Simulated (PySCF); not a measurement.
# How long does PBE0 take for C3H4Li?

C3H4Li has 8 atoms, and is taken here with a charge of +1 and with spin multiplicity 1. A run at the PBE0-D3(BJ)/def2-TZVP level (131 basis functions) took 2.0 s in PySCF, on 1 thread of an Arm Neoverse V1.

Neighbour distances: C–C 1.22 to 1.45 Å, Li–C 2.17 to 2.36 Å, C–H 1.08 to 1.10 Å. Single points, run with PySCF 2.14.0 (with in-house routines). Settings: def2-TZVP (131 functions); density fitting. Each one ran with 1 thread of an Arm Neoverse V1.
- LDA: 4.6 s; energy −122.78052 hartree, HOMO–LUMO gap 5.63 eV
- PBE-D3(BJ): 5.1 s; energy −123.83982 hartree, HOMO–LUMO gap 5.64 eV
- LC-ωPBE: 5.0 s; energy −123.91678 hartree, HOMO–LUMO gap 11.85 eV
- PBE0-D3(BJ): 2.0 s; energy −123.85648 hartree, HOMO–LUMO gap 7.73 eV
- ωB97X-D3(BJ): 2.2 s; energy −124.08744 hartree, HOMO–LUMO gap 11.42 eV

With matching settings and hardware, LC-ωPBE took about as long as PBE-D3(BJ). No ratio to PBE-D3(BJ) is drawn for PBE0-D3(BJ) or ωB97X-D3(BJ), because of a very short run.

Times are wall-clock times, each measured once on a shared host, where other jobs can slow it. The results hold for the settings shown, and need not be converged.
